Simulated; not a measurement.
# Timings for C2H10AlClHfO4: PBE, CCSD(T) and more

C2H10AlClHfO4 has 19 atoms, and is taken here as neutral and with spin multiplicity 1. A run at the CCSD(T)/def2-TZVPP level (466 basis functions) finished in 44 s, on one NVIDIA H100 GPU and 4 threads of an AMD EPYC 7R13 (Zen 3). Every run below took under a minute.

Neighbour distances include: Hf–Cl 2.72 Å, Hf–Al 3.42 Å, Hf–O 1.92 to 2.14 Å, Al–Cl 2.28 Å. The geometry need not be a minimum. Single points, computed with an electronic-structure code. Settings: core potential. Each one ran with one NVIDIA H100 GPU and 4 threads of an AMD EPYC 7R13 (Zen 3).

| Method | Basis | Energy (hartree) | Correlation energy (hartree) | HOMO–LUMO gap (eV) | Wall time | Notes |
| --- | --- | --- | --- | --- | --- | --- |
| BLYP-D4 | def2-TZVPP (466 functions) | −1134.30498 | – | – | 2.6 s |  |
| PBE-D4 | def2-TZVPP (466 functions) | −1133.66435 | – | – | 2.2 s |  |
| B97M-V | def2-TZVPP (466 functions) | −1134.13974 | – | – | 3.2 s |  |
| r²SCAN-D4 | def2-TZVPP (466 functions) | −1134.17754 | – | – | 3.8 s |  |
| B3LYP-D4 | def2-TZVPP (466 functions) | −1134.48548 | – | – | 4.1 s |  |
| PBE0-D4 | def2-TZVPP (466 functions) | −1133.70527 | – | 6.91 | 3.3 s |  |
| ωB97M-V | def2-TZVPP (466 functions) | −1134.14603 | – | – | 4.1 s |  |
| B2PLYP | def2-TZVPP (466 functions) | −1133.78191 | – | – | 4.0 s | 16 frozen orbitals |
| MP2 | def2-QZVPP (863 functions) | −1132.67686 | −2.10927 | – | 7.0 s | 16 frozen orbitals |
| RPA@PBE | def2-TZVPP (466 functions) | −1133.42490 | −3.01727 | – | 6.0 s | 16 frozen orbitals |
| CCSD(T) | def2-TZVPP (466 functions) | −1132.58378 | −2.05486 | – | 44 s | 16 frozen orbitals |

No ratio to PBE-D4/def2-TZVPP is drawn for the higher levels, because of different settings or a GPU on a shared host.

The CCSD(T)/def2-TZVPP run was launched with `dft run in.yaml --threads 4 --pin off --events-out ev --progress --plain --max-ram 63488MiB --backend cuda --devices 0, --max-vram 37GiB`.

Times are wall-clock times, each measured once on a shared host, where other jobs can slow it. Other jobs may have used the GPU too. The program was a development build of December 2026, and later builds may differ in speed. Unless noted, its times include a search for a lower state from other starts. The results hold for the settings shown, and need not be converged.
